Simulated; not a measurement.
Timings for GeSiH5Cl2F: HF and PBE0

GeSiH5Cl2F has 10 atoms, and is taken here as neutral and with spin multiplicity 1. A geometry optimisation at the PBE0-D4/def2-SVP level (125 basis functions) took 34 s, on 4 threads of an Arm Neoverse N1.

Neighbour distances at the start: Ge–Cl 2.13 to 2.14 Å, Ge–F 1.73 Å, Ge–H 1.54 Å, Si–H 1.47 to 1.50 Å. No bond of normal length joins GeHCl2F and SiH4, which come within 1.87 Å. Geometry optimisation, run with an electronic-structure code. Settings: def2-SVP (125 functions). PBE0-D4 took 34 s on 4 threads of an Arm Neoverse N1. Result: energy −3388.34196 hartree, dipole 1.74 D.

Neighbour distances at the start: Ge–Cl 2.13 Å, Ge–F 1.71 Å, Ge–H 1.53 Å, Si–H 1.46 to 1.48 Å. No bond of normal length joins GeHCl2F and SiH4, which come within 1.88 Å. Geometry optimisation, computed with an electronic-structure code. Settings: def2-SVP (125 functions). HF took 31 s on 2 threads of an Arm Neoverse V1. Result: energy −3385.03237 hartree, dipole 2.08 D.

The PBE0-D4 run was launched with:
    dft run input.yaml --threads 4 --pin off --max-ram 5120MiB --backend cpu --events-out ev --progress --plain --runs-dir out

Each time is the wall time of a single run on a host shared with other jobs, which makes it rough. The times of the program are those of a development build of December 2026. Unless noted, its times include a search for a lower state from other starts. The results hold for the settings shown, and need not be converged.
